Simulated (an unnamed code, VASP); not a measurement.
# What PBE and HSE06 cost for PbSnS2

The system is a crystal of composition PbSnS2. A run at the HSE06 level (4 atoms, 4×4×2 k mesh) needed 11 s in the unnamed code, on 4 threads of an Intel Xeon 6975P-C (Granite Rapids).

Cell: 4 atoms, space group P4/mmm, edges of 4.165, 4.165 and 5.908 Å, angles of 90°, 25.62 Å³ per atom. Single points with forces and stress, run with the unnamed code. Settings: no spin polarisation.
- PBE (plane waves to 420 eV with PAW; 6×6×4 mesh; also bands on a path): 2.4 s on 2 threads of an Arm Neoverse V2; no gap, pressure 1.0 GPa
- r²SCAN (plane waves to 500 eV with PAW; 4×4×4 mesh; also fields on a grid): 1.6 s on 4 threads of an Intel Xeon 6975P-C (Granite Rapids); gap 0.07 eV, pressure −0.2 GPa
- HSE06 (plane waves to 420 eV with PAW; 4×4×2 mesh; also fields on a grid): 11 s on 4 threads of an Intel Xeon 6975P-C (Granite Rapids); gap 0.16 eV, pressure 0.2 GPa

No ratio to PBE is drawn for r²SCAN or HSE06, since the runs differ in hardware and settings.

Another cell: 4 atoms, space group P4/mmm, edges of 4.227, 4.227 and 5.996 Å, angles of 90°, 26.78 Å³ per atom. Single points with forces and stress, run with VASP 6.6.1. Settings: no spin polarisation.
- PBE (plane waves to 520 eV with PAW (Pb_d, S, Sn_d); 6×6×4 mesh; also fields on a grid): gap 0.06 eV, pressure −1.4 GPa
- r²SCAN (plane waves to 520 eV with PAW (Pb_d, S, Sn_d); 6×6×4 mesh): gap 0.06 eV, pressure −2.4 GPa
- HSE06 (plane waves to 400 eV with PAW (Pb_d, S, Sn_d); 4×4×4 mesh): gap 0.10 eV, pressure −2.3 GPa

The HSE06 (unnamed code) run was launched with `dft run input.yaml --threads 4 --pin off --max-ram 3686MiB --backend cpu --events-out ev --progress --plain --runs-dir out`.

Times are wall-clock times, each measured once on a host shared with other jobs, which makes it rough. The times of the unnamed code are those of a development build of December 2026. Gaps are read on the k mesh, which can miss the band edges. The results hold for the settings shown, and need not be converged.
